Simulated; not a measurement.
# Timings for Ge21Si11: PBE, HSE06 and more

The system is a periodic cell of composition Ge21Si11. A run at the HSE06 level (64 atoms, 1×1×1 k mesh) finished in 33 s, on one NVIDIA GB300 GPU and 8 threads of an Arm Neoverse V2. Every run below took under a minute.

Cell: 64 atoms, space group P1, edges of 11.163 Å, angles of 90°, 21.74 Å³ per atom. Single points with forces, populations and analysis of states, run with an electronic-structure code. Settings: a 1×1×1 k mesh; no spin polarisation. Each one ran with one NVIDIA GB300 GPU and 8 threads of an Arm Neoverse V2.

| Method | Basis | Gap (eV) | Largest force (eV/Å) | Wall time |
| --- | --- | --- | --- | --- |
| PBE | PAW, 420 eV | 0.46 | 0.110 | 3.0 s |
| r²SCAN | PAW, 500 eV | 0.72 | 0.117 | 5.3 s |
| HSE06 | PAW, 420 eV | 1.14 | 0.109 | 33 s |

No ratio to PBE is drawn for r²SCAN or HSE06, because of different settings or a GPU on a shared host. From PBE to HSE06 the gap goes from 0.46 to 1.14 eV.

The HSE06 run was launched with `dft run in.yaml --threads 8 --pin off --max-ram 118750MiB --runs-dir r --events-out ev --progress --plain --backend cuda --devices 0,`.

Times are wall-clock times, each measured once on a host shared with other jobs, which makes it rough. Other jobs may have used the GPU too. The times of the program are those of a development build of December 2026. Gaps are read on the k mesh, which can miss the band edges. The results hold for the settings shown, and need not be converged.
